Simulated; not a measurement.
What r²SCAN and CCSD(T) cost for C3H5BrF2

C3H5BrF2 (SMILES CC(Br)C(F)F) has 11 atoms, and is taken here as neutral and with spin multiplicity 1. A run at the CCSD(T)/def2-SVP level (127 basis functions) finished in 35 s, on 2 threads of an Intel Xeon at 2.7 GHz. Every run below took under a minute.

Neighbour distances: C–Br 1.97 Å, C–F 1.35 to 1.37 Å, C–C 1.51 to 1.52 Å, C–H 1.10 Å. Single points, run with an electronic-structure code. Hardware for each run: 2 threads of an Intel Xeon at 2.7 GHz.

Method   Basis                       Energy (hartree)  Correlation energy (hartree)  Wall time  Notes
MP2      def2-TZVPP (273 functions)  −2889.23185       −1.28526                      11 s       14 frozen orbitals
CCSD(T)  def2-SVP (127 functions)    −2888.33324       −1.08224                      35 s       14 frozen orbitals

No cost ratio is given, since the runs differ in settings.

Another geometry was used too. Neighbour distances: C–Br 1.96 Å, C–F 1.35 to 1.36 Å, C–C 1.52 to 1.53 Å, C–H 1.09 to 1.10 Å. Single point, run with an electronic-structure code. Settings: def2-SVP (127 functions); no search from other starts. r²SCAN-D4 took 2.5 s on 2 threads of an Intel Xeon at 2.7 GHz. Result: energy −2890.46126 hartree.

The CCSD(T)/def2-SVP run was launched with:
    dft run input.yaml --threads 2 --pin off --max-ram 4350MiB --events-out events.jsonl --progress --plain --runs-dir runs

Times are wall-clock times, each measured once on a shared host, where other jobs can slow it. The times of the program are those of a development build of December 2026. Unless noted, its times include a search for a lower state from other starts. The results hold for the settings shown, and need not be converged.
